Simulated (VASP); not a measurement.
# The cost of calculations on YCoO3

The system is a crystal of composition YCoO3. A run at the r²SCAN+U level (5 atoms, 5×5×5 k mesh) needed 5.3 min in VASP, with 1 MPI rank on an Intel Xeon. Every run below took under ten minutes.

Cell: 5 atoms, space group Pm-3m, edges of 3.786 Å, angles of 90°, 10.85 Å³ per atom. Single points with populations, computed with VASP 6.6.1. Settings: spin-polarised.
- PBE (plane waves to 520 eV with PAW (Co, O, Y_sv); 7×7×7 mesh): 1.8 min with 1 MPI rank on an AMD EPYC 7R43 (Zen 3); no gap, pressure −6.8 GPa, net moment 1.21 μB
- RPBE (plane waves to 520 eV with PAW (Co, O, Y_sv); 7×7×7 mesh): 1.7 min with 1 MPI rank on an Intel Xeon Platinum 8375C (Ice Lake); no gap, pressure −2.8 GPa, net moment 0.79 μB
- r²SCAN+U (plane waves to 660 eV with PAW (Co, O, Y_sv); 5×5×5 mesh; U = 1 eV on Co): 5.3 min with 1 MPI rank on an Intel Xeon; no gap, pressure −12.3 GPa, net moment 1.01 μB

No ratio to PBE is drawn for r²SCAN+U, since the runs differ in hardware and settings. The time of r²SCAN+U includes a first step with PBE, which took 38 s.

The starting cell is the same as above. Relaxation of cell and atoms, computed with VASP 6.6.1. Further output: populations. Settings: plane waves to 660 eV with PAW (Co, O, Y_sv); a 5×5×5 k mesh; spin-polarised. r²SCAN took 6.8 min with 1 MPI rank on an Intel Xeon. Result: relaxed volume 10.11 Å³/atom, gap 0.41 eV.

The time of r²SCAN includes a first relaxation with PBE, which took 84 s.

Each step of the r²SCAN+U run was launched with `mpirun -np 1 vasp_std > vasp.out`.

Each time is the wall time of a single run on a host shared with other jobs, which makes it rough. Gaps are read on the k mesh, which can miss the band edges. Some runs may not have reached the lowest state. Results belong to these settings; their convergence is not shown here.
